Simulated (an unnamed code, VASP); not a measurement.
Al47N48: PBEsol and HSE06

The system is a supercell of composition Al47N48 with a charge of +1 per cell. A run at the HSE06 level (95 atoms, 1×1×1 k mesh) needed 46 s in the unnamed code, on one NVIDIA GB300 GPU and 8 threads of an Arm Neoverse V2.

Cell: 95 atoms, edges of 9.341, 10.787 and 9.967 Å, angles of 90°, 10.57 Å³ per atom. Single point with forces, populations and analysis of states, run with the unnamed code. Settings: plane waves to 420 eV with PAW; a 1×1×1 k mesh; spin-polarised. HSE06 took 46 s on one NVIDIA GB300 GPU and 8 threads of an Arm Neoverse V2. Result: gap 0.88 eV, largest force 1.067 eV/Å, net moment 4.00 μB.

The forces show that the atoms are well away from equilibrium.

The cell is the same as above. Single point with forces, stress and populations, computed with VASP 6.6.1. Settings: plane waves to 520 eV with PAW (Al, N); a 1×1×1 k mesh; spin-polarised; PBEsol. Result: largest force 0.057 eV/Å, net moment 2.54 μB.

A busy host probably lengthened the run of PBEsol.

The HSE06 run was launched with:
    dft run in.yaml --threads 8 --pin off --max-ram 118750MiB --runs-dir r --events-out ev --progress --plain --backend cuda --devices 0,

Each time is the wall time of a single run on a shared host, where other jobs can slow it. Other jobs may have used the GPU too. The times of the unnamed code are those of a development build of December 2026. With spin, its times can include a search for a lower state. Gaps lie between the cell's highest filled and lowest empty level on the k mesh. The results hold for the settings shown, and need not be converged.
